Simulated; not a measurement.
# RhCu3N: results and run times by method

The system is a crystal of composition RhCu3N. A run at the r²SCAN level (5 atoms, 10×10×10 k mesh) finished in 19 s, on 1 thread of an Arm Neoverse V2. Every run below took under a minute.

Cell: 5 atoms, space group Pm-3m, edges of 3.849 Å, angles of 90°, 11.40 Å³ per atom. Single points with forces and stress, run with an electronic-structure code. Settings: a 10×10×10 k mesh; no spin polarisation. Each one ran with 1 thread of an Arm Neoverse V2.

| Method | Basis | Gap (eV) | Pressure (GPa) | Wall time |
| --- | --- | --- | --- | --- |
| PBE | PAW, 420 eV | none | 1.8 | 6.6 s |
| r²SCAN | PAW, 500 eV | none | −4.2 | 19 s |

No cost ratio is given, since the runs differ in settings.

The r²SCAN run was launched with `dft run input.yaml --threads 1 --pin off --max-ram 2560MiB --backend cpu --events-out ev --progress --plain --runs-dir out`.

Each time is the wall time of a single run on a host shared with other jobs, which makes it rough. The program was a development build of December 2026, and later builds may differ in speed. The results hold for the settings shown, and need not be converged.
